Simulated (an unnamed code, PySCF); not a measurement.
How long does MP2 take for C3H8BF?

C3H8BF (SMILES BCCCF) has 13 atoms, and is taken here as neutral and with spin multiplicity 1. A run at the MP2/def2-TZVPP level (267 basis functions) finished in 6.6 s in the unnamed code, on 2 threads of an Arm Neoverse V2.

Neighbour distances include: C–F 1.38 Å, C–C 1.51 to 1.52 Å, B–C 1.56 Å, C–H 1.10 to 1.11 Å. NMR calculations, computed with PySCF 2.14.0 (with in-house routines). Settings: pcSseg-2 (292 functions); density fitting.

Method  Mean C shielding (ppm)  Mean H shielding (ppm)  HOMO–LUMO gap (eV)  Hardware
BP86    126.0                   27.04                   5.06                1 thread, Arm Neoverse V1
PBE     125.7                   26.95                   4.99                1 thread, Arm Neoverse V1
B3LYP   127.5                   27.36                   7.01                1 thread, Arm Neoverse V1
PBE0    133.6                   27.19                   7.44                1 thread, Arm Neoverse V2

Another geometry was used too. Neighbour distances include: C–F 1.39 Å, C–C 1.51 to 1.53 Å, B–C 1.55 Å, C–H 1.10 to 1.12 Å. Single points, computed with the unnamed code. Hardware for each run: 2 threads of an Arm Neoverse V2.

Method   Basis                       Energy (hartree)  Correlation energy (hartree)  Wall time  Notes
MP2      def2-TZVPP (267 functions)  −243.32785        −0.87109                      6.6 s      5 frozen orbitals
CCSD(T)  def2-SVP (110 functions)    −242.94795        −0.77147                      13 s       5 frozen orbitals

No ratio is drawn from the two times, since the runs differ in settings.

Another geometry was used too. Neighbour distances include: C–F 1.38 Å, C–C 1.52 to 1.53 Å, B–C 1.57 Å, C–H 1.09 to 1.10 Å. Single point, computed with the unnamed code. Settings: def2-SVP (110 functions); no search from other starts. r²SCAN-D4 took 2.0 s on 2 threads of an Arm Neoverse V2. Result: energy −243.46763 hartree, HOMO–LUMO gap 5.68 eV.

The MP2/def2-TZVPP run was launched with:
    dft run input.yaml --threads 2 --pin off --max-ram 5220MiB --events-out events.jsonl --progress --plain --runs-dir runs

Each time is the wall time of a single run on a host shared with other jobs, which makes it rough. The times of the unnamed code are those of a development build of December 2026. Unless noted, its times include a search for a lower state from other starts. Results belong to these settings; their convergence is not shown here.
